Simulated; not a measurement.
# C5H8ClNO: results and run times by method

C5H8ClNO (SMILES C=CN=C(O)CCCl) has 16 atoms, and is taken here as neutral and with spin multiplicity 1. A run at the CCSD(T)/def2-SVP level (156 basis functions) needed 2.0 min, on 2 threads of an Arm Neoverse V1. Every run below took under five minutes.

Neighbour distances include: C–Cl 1.78 Å, C–O 1.34 Å, C–N 1.27 to 1.38 Å, C–C 1.34 to 1.52 Å. Single points, computed with an electronic-structure code. Each run used 2 threads of an Arm Neoverse V1.

| Method | Basis | Energy (hartree) | Correlation energy (hartree) | Wall time | Notes |
| --- | --- | --- | --- | --- | --- |
| MP2 | def2-TZVPP (371 functions) | −784.37015 | −1.44570 | 31 s | 12 frozen orbitals |
| CCSD(T) | def2-SVP (156 functions) | −783.65808 | −1.26335 | 2.0 min | 12 frozen orbitals |

No cost ratio is given, since the runs differ in settings.

Another geometry was used too. Neighbour distances include: C–Cl 1.78 Å, C–O 1.35 Å, C–N 1.26 to 1.38 Å, C–C 1.33 to 1.52 Å. Single point, computed with an electronic-structure code. Settings: def2-SVP (156 functions); no search from other starts. r²SCAN-D4 took 5.1 s on 2 threads of an Arm Neoverse V1. Result: energy −784.89781 hartree, HOMO–LUMO gap 4.57 eV.

The CCSD(T)/def2-SVP run was launched with `dft run input.yaml --threads 2 --pin off --max-ram 5220MiB --events-out events.jsonl --progress --plain --runs-dir runs`.

Each time is the wall time of a single run on a host shared with other jobs, which makes it rough. The program was a development build of December 2026, and later builds may differ in speed. Unless noted, its times include a search for a lower state from other starts. Results belong to these settings; their convergence is not shown here.
